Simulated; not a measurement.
# Timings for MoAl12: PBE and r²SCAN

The system is a crystal of composition MoAl12. A relaxation of cell and atoms at the r²SCAN level (13 atoms, 8×8×8 k mesh) needed 2.0 min, on 1 thread of an Arm Neoverse V2. Every run below took under five minutes.

Starting cell: 13 atoms, space group Im-3, edges of 6.519 Å, angles of 109.5°, 16.40 Å³ per atom. Relaxations of cell and atoms, computed with an electronic-structure code. Settings: an 8×8×8 k mesh; no spin polarisation.

| Method | Basis | Relaxed volume (Å³/atom) | Gap (eV) | Wall time | Hardware |
| --- | --- | --- | --- | --- | --- |
| PBE | PAW, 420 eV | 16.78 | none | 84 s | 1 thread, Arm Neoverse V1 |
| r²SCAN | PAW, 500 eV | 16.46 | none | 2.0 min | 1 thread, Arm Neoverse V2 |

No cost ratio is given, since the runs differ in hardware and settings.

The r²SCAN run was launched with `dft run input.yaml --threads 1 --pin off --max-ram 2560MiB --backend cpu --events-out ev --progress --plain --runs-dir out`.

Each time is the wall time of a single run on a host shared with other jobs, which makes it rough. The times of the program are those of a development build of December 2026. The results hold for the settings shown, and need not be converged.
